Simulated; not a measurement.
# How long does CCSD(T) take for C5H10O2?

C5H10O2 (SMILES C=C(O)CCOC) has 17 atoms, and is taken here as neutral and with spin multiplicity 1. A run at the CCSD(T)/def2-SVP level (148 basis functions) took 31 s, on 2 threads of an AMD EPYC 9R45 (Zen 5). Every run below took under a minute.

Neighbour distances: C–O 1.36 to 1.42 Å, C–C 1.34 to 1.52 Å, O–H 0.98 Å, C–H 1.09 to 1.11 Å. Single points, run with an electronic-structure code. Hardware for each run: 2 threads of an AMD EPYC 9R45 (Zen 5).

| Method | Basis | Energy (hartree) | Correlation energy (hartree) | Wall time | Notes |
| --- | --- | --- | --- | --- | --- |
| MP2 | def2-TZVPP (357 functions) | −346.31113 | −1.32271 | 8.4 s | 7 frozen orbitals |
| CCSD(T) | def2-SVP (148 functions) | −345.75820 | −1.16647 | 31 s | 7 frozen orbitals |

No ratio is drawn from the two times, since the runs differ in settings.

Another geometry was used too. Neighbour distances: C–O 1.36 to 1.42 Å, C–C 1.33 to 1.53 Å, O–H 0.97 Å, C–H 1.07 to 1.10 Å. Single point, computed with an electronic-structure code. Settings: def2-SVP (148 functions); no search from other starts. r²SCAN-D4 took 1.4 s on 2 threads of an AMD EPYC 9R45 (Zen 5). Result: energy −346.50873 hartree, HOMO–LUMO gap 5.64 eV.

The CCSD(T)/def2-SVP run was launched with `dft run input.yaml --threads 2 --pin off --max-ram 5220MiB --events-out events.jsonl --progress --plain --runs-dir runs`.

Times are wall-clock times, each measured once on a shared host, where other jobs can slow it. The times of the program are those of a development build of December 2026. Unless noted, its times include a search for a lower state from other starts. Results belong to these settings; their convergence is not shown here.
